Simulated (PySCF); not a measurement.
# C2H6LaP5: results and run times by method

C2H6LaP5 has 14 atoms, and is taken here as neutral and with spin multiplicity 1. A run at the B3LYP level (181 basis functions) took 9.3 s in PySCF, on 4 threads of an AMD EPYC 9R45 (Zen 5), building on an earlier run. Every run below took under ten seconds.

Neighbour distances include: La–P 3.16 to 3.29 Å, La–C 2.49 Å, P–P 2.14 to 2.16 Å, La–H 2.89 Å. Single points with forces, run with PySCF 2.14.0. Settings: La lcecp-1-SVP with ECP46, P def2-SVP, C def2-SVP, H def2-SVP (181 functions); density fitting; started from an earlier run. Each one ran with 4 threads of an AMD EPYC 9R45 (Zen 5).
- BLYP: 9.3 s; energy −1817.55942 hartree, HOMO–LUMO gap 2.04 eV, dipole 4.25 D
- PBE: 9.4 s; energy −1816.79550 hartree, HOMO–LUMO gap 2.03 eV, dipole 4.44 D
- HF: 5.2 s; energy −1813.49460 hartree, HOMO–LUMO gap 8.79 eV, dipole 4.56 D
- B3LYP: 9.3 s; energy −1817.74105 hartree, HOMO–LUMO gap 3.35 eV, dipole 4.30 D

No ratio to PBE is drawn for B3LYP, because of a start from an earlier run.

The B3LYP run was launched with `OMP_NUM_THREADS=4 python run.py`.

Times are wall-clock times, each measured once on a shared host, where other jobs can slow it. Results belong to these settings; their convergence is not shown here.
